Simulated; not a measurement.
# C6H7ClO2 at 2 levels of theory: results, times and hardware

C6H7ClO2 (SMILES COC(=O)C1=CCC1Cl) has 16 atoms, and is taken here as neutral and with spin multiplicity 1. A run at the r²SCAN-D4/def2-SVP level (165 basis functions) needed 2.2 s, on 4 threads of an Arm Neoverse V1. Every run below took under ten seconds.

Neighbour distances: C–Cl 1.77 Å, C–O 1.21 to 1.42 Å, C–C 1.34 to 1.55 Å, C–H 1.07 to 1.09 Å. Single points, run with an electronic-structure code. Hardware for each run: 4 threads of an Arm Neoverse V1.

| Method | Basis | Energy (hartree) | Wall time | Notes |
| --- | --- | --- | --- | --- |
| r²SCAN-D4 | def2-SVP (165 functions) | −842.78729 | 2.2 s | no search from other starts |
| HF | STO-3G (56 functions) | −830.70884 | 0.28 s |  |

No cost ratio is given, since the runs differ in settings.

The r²SCAN-D4/def2-SVP run was launched with `dft run input.yaml --threads 4 --pin off --max-ram 7830MiB --events-out events.jsonl --progress --plain --runs-dir runs`.

Each time is the wall time of a single run on a host shared with other jobs, which makes it rough. The times of the program are those of a development build of December 2026. Unless noted, its times include a search for a lower state from other starts. Results belong to these settings; their convergence is not shown here.
